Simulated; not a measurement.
Timings for BGeOF: r²SCAN, CCSD(T) and more

BGeOF (SMILES O=[B][Ge][F]) has 4 atoms, and is taken here as neutral and with spin multiplicity 1. A run at the CCSD(T)/def2-TZVPP level (141 basis functions) needed 1.8 min, on 1 thread of an AMD EPYC (Zen 3). Every run below took under five minutes.

Neighbour distances: Ge–F 1.76 Å, B–Ge 2.16 Å, B–O 1.21 Å. Single points, computed with an electronic-structure code. Hardware for each run: 1 thread of an AMD EPYC (Zen 3).

Method   Basis                       Energy (hartree)  Correlation energy (hartree)  HOMO–LUMO gap (eV)  Dipole (D)  Wall time  Notes
PBE0     def2-TZVPD (171 functions)  −2276.59027       –                             4.25                3.61        14 s       also forces
CCSD(T)  def2-TZVPP (141 functions)  −2275.32238       −0.82397                      –                   –           1.8 min    12 frozen orbitals

No cost ratio is given, since the runs differ in settings.

Another geometry was used too. Neighbour distances: Ge–F 1.81 Å, B–Ge 2.17 Å, B–O 1.19 Å. Single point, run with an electronic-structure code. Settings: def2-SVP (74 functions); no search from other starts. r²SCAN-D4 took 3.0 s on 1 thread of an AMD EPYC (Zen 3). Result: energy −2276.45186 hartree, HOMO–LUMO gap 2.63 eV.

The CCSD(T)/def2-TZVPP run was launched with:
    dft run input.yaml --threads 1 --pin off --max-ram 2610MiB --events-out events.jsonl --progress --plain --runs-dir runs

Each time is the wall time of a single run on a host shared with other jobs, which makes it rough. The times of the program are those of a development build of December 2026. Unless noted, its times include a search for a lower state from other starts. The results hold for the settings shown, and need not be converged.
